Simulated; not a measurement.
# The cost of calculations on C4H5B2Br

C4H5B2Br (SMILES BC1=CC=CB1Br) has 12 atoms, and is taken here as neutral and with spin multiplicity 3, which need not be its ground state. A run at the PBE0/def2-SVPD level (201 basis functions) took 42 s, on 2 threads of an AMD EPYC (Zen 3). Every run below took under a minute.

Neighbour distances include: B–Br 1.89 Å, C–C 1.35 to 1.49 Å, B–C 1.53 to 1.58 Å, C–H 1.09 to 1.10 Å. Single point, run with an electronic-structure code. Settings: def2-SVPD (201 functions); unrestricted. PBE0 took 42 s on 2 threads of an AMD EPYC (Zen 3). Result: energy −2778.19670 hartree.

Another geometry was used too. Neighbour distances include: B–Br 1.85 Å, C–C 1.34 to 1.47 Å, B–C 1.54 to 1.59 Å, C–H 1.08 Å. Single point, computed with an electronic-structure code. Settings: def2-SVP (141 functions); unrestricted; no search from other starts. r²SCAN-D4 took 17 s on 2 threads of an AMD EPYC (Zen 3). Result: energy −2778.60826 hartree.

The PBE0/def2-SVPD run was launched with `dft run input.yaml --threads 2 --pin off --max-ram 5220MiB --events-out events.jsonl --progress --plain --runs-dir runs`.

Each time is the wall time of a single run on a host shared with other jobs, which makes it rough. The program was a development build of December 2026, and later builds may differ in speed. Unless noted, its times include a search for a lower state from other starts. Results belong to these settings; their convergence is not shown here.
